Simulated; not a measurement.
# How long does B3LYP take for SrRh2As2?

The system is a periodic cell of composition SrRh2As2. A run at the B3LYP level (5 atoms, 6×6×4 k mesh) took 2.5 min, on 4 threads of an Arm Neoverse V1.

Cell: 5 atoms, edges of 4.070, 4.070 and 6.679 Å, angles of 107.6°, 107.6° and 90°, 20.01 Å³ per atom. Single points with forces, stress and populations, run with an electronic-structure code. Settings: plane waves to 420 eV with PAW; a 6×6×4 k mesh; no spin polarisation. Each run used 4 threads of an Arm Neoverse V1.
- PBE (also fields on a grid): 5.6 s; no gap, pressure 0.7 GPa, largest force 0.006 eV/Å
- B3LYP (also DOS): 2.5 min; no gap, pressure 2.3 GPa, largest force 0.156 eV/Å
- HSE06 (also DOS and fields on a grid): 2.1 min; no gap, pressure −3.6 GPa, largest force 0.592 eV/Å

No ratio to PBE is drawn for B3LYP or HSE06, since the runs differ in settings.

The B3LYP run was launched with `dft run input.yaml --threads 4 --pin off --max-ram 8192MiB --backend cpu --events-out ev --progress --plain --runs-dir out`.

Each time is the wall time of a single run on a host shared with other jobs, which makes it rough. The times of the program are those of a development build of December 2026. The results hold for the settings shown, and need not be converged.
